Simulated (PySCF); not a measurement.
# Timings for C4H9BS: KT2 and PBE0

C4H9BS (SMILES C=CCBSC) has 15 atoms, and is taken here as neutral and with spin multiplicity 1. An NMR calculation at the PBE0/pcSseg-1 level (154 basis functions) needed 16 s in PySCF, on 1 thread of an Arm Neoverse V1. Every run below took under a minute.

Neighbour distances include: C–S 1.83 Å, B–S 1.76 Å, C–C 1.32 to 1.50 Å, B–C 1.59 Å. NMR calculations, computed with PySCF 2.14.0 (with in-house routines). Settings: pcSseg-1 (154 functions); density fitting. Each one ran with 1 thread of an Arm Neoverse V1.

| Method | Mean C shielding (ppm) | Mean H shielding (ppm) | HOMO–LUMO gap (eV) | Wall time | Notes |
| --- | --- | --- | --- | --- | --- |
| KT2 | 110.5 | 27.81 | 4.33 | 22 s |  |
| PBE0 | 107.1 | 27.84 | 6.41 | 16 s | also field gradients |

No cost ratio is given, since the runs differ in settings.

Times are wall-clock times, each measured once on a host shared with other jobs, which makes it rough. The results hold for the settings shown, and need not be converged.
